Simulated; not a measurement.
# What PBE and RPA@PBE cost for Ag2Cl2

Ag2Cl2 has 4 atoms, and is taken here with a charge of +1 and with spin multiplicity 2. A run at the RPA@PBE/def2-TZVP level (154 basis functions) took 9.0 s, on 4 threads of an Arm Neoverse N1, building on an earlier run.

Neighbour distances: Ag–Ag 3.20 Å, Ag–Cl 2.44 Å. Single points, run with an electronic-structure code. Settings: unrestricted; no search from other starts. Each run used 4 threads of an Arm Neoverse N1.

| Method | Basis | Energy (hartree) | Correlation energy (hartree) | Wall time | Notes |
| --- | --- | --- | --- | --- | --- |
| PBE-D4 | def2-TZVP (154 functions) | −1213.85737 | – | 4.8 s | core potential; started from an earlier run |
| revPBE-D4 | def2-TZVP (154 functions) | −1214.16180 | – | 5.5 s | core potential; started from an earlier run |
| r²SCAN-D4 | def2-TZVP (154 functions) | −1214.24396 | – | 12 s | core potential; started from an earlier run |
| HF | STO-3G (72 functions) | −11202.34993 | – | 6.0 s |  |
| PBE0-D4 | def2-TZVP (154 functions) | −1213.88681 | – | 7.5 s | core potential; started from an earlier run |
| r²SCAN0-D4 | def2-TZVP (154 functions) | −1214.15035 | – | 14 s | core potential; started from an earlier run |
| ωB97M-V | def2-TZVP (154 functions) | −1214.01729 | – | 25 s | core potential; started from an earlier run |
| MP2 | def2-TZVP (154 functions) | −1212.36969 | −1.30635 | 6.5 s | 10 frozen orbitals; core potential; started from an earlier run |
| RPA@PBE | def2-TZVP (154 functions) | −1212.83386 | −1.84814 | 9.0 s | 10 frozen orbitals; core potential; started from an earlier run |

No ratio to PBE-D4/def2-TZVP is drawn for the higher levels, because of a start from an earlier run. ⟨S²⟩ of the unrestricted determinant reaches 1.76, against 0.75 for a pure spin state.

The RPA@PBE/def2-TZVP run was launched with `dft run in.yaml --threads 4 --pin off --events-out ev --progress --plain --max-ram 3916MiB`.

Each time is the wall time of a single run on a host shared with other jobs, which makes it rough. The times of the program are those of a development build of December 2026. The results hold for the settings shown, and need not be converged.
